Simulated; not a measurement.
The cost of calculations on GeBr3

GeBr3 has 4 atoms, and is taken here with a charge of −1 and with spin multiplicity 1. A run at the CCSD(T)/def2-SVPD level (161 basis functions) finished in 98 s, on 4 threads of an Arm Neoverse N1, building on an earlier run. Every run below took under five minutes.

Neighbour distances: Ge–Br 2.48 Å. Single points, run with an electronic-structure code. Settings: no search from other starts. Each run used 4 threads of an Arm Neoverse N1.

Method     Basis                       Energy (hartree)  Correlation energy (hartree)  HOMO–LUMO gap (eV)  Wall time  Notes
PBE-D4     def2-SVPD (161 functions)   −9797.07125       –                             3.86                3.1 s      started from an earlier run
r²SCAN-D4  def2-TZVPD (225 functions)  −9799.66939       –                             4.31                11 s       started from an earlier run
HF         6-31G (108 functions)       −9791.40233       –                             10.67               2.2 s
B3LYP-D4   6-31G (108 functions)       −9798.39097       –                             5.26                3.1 s
HSE06-D4   def2-TZVPD (225 functions)  −9798.58688       –                             4.72                14 s       started from an earlier run
PBE0-D4    def2-SVPD (161 functions)   −9797.38489       –                             5.49                6.5 s      started from an earlier run
RPA@PBE    def2-SVPD (161 functions)   −9792.91546       −1.33036                      –                   9.0 s      36 frozen orbitals; started from an earlier run
CCSD(T)    def2-SVPD (161 functions)   −9792.60505       −0.96255                      –                   98 s       36 frozen orbitals; started from an earlier run

With matching settings and hardware, B3LYP-D4/6-31G took about 1.4 times as long as HF/6-31G. No ratio to HF/6-31G is drawn for the other higher levels, since the runs differ in settings.

The CCSD(T)/def2-SVPD run was launched with:
    dft run in.yaml --threads 4 --pin off --events-out ev --progress --plain --max-ram 3916MiB

Times are wall-clock times, each measured once on a shared host, where other jobs can slow it. The program was a development build of December 2026, and later builds may differ in speed. Results belong to these settings; their convergence is not shown here.
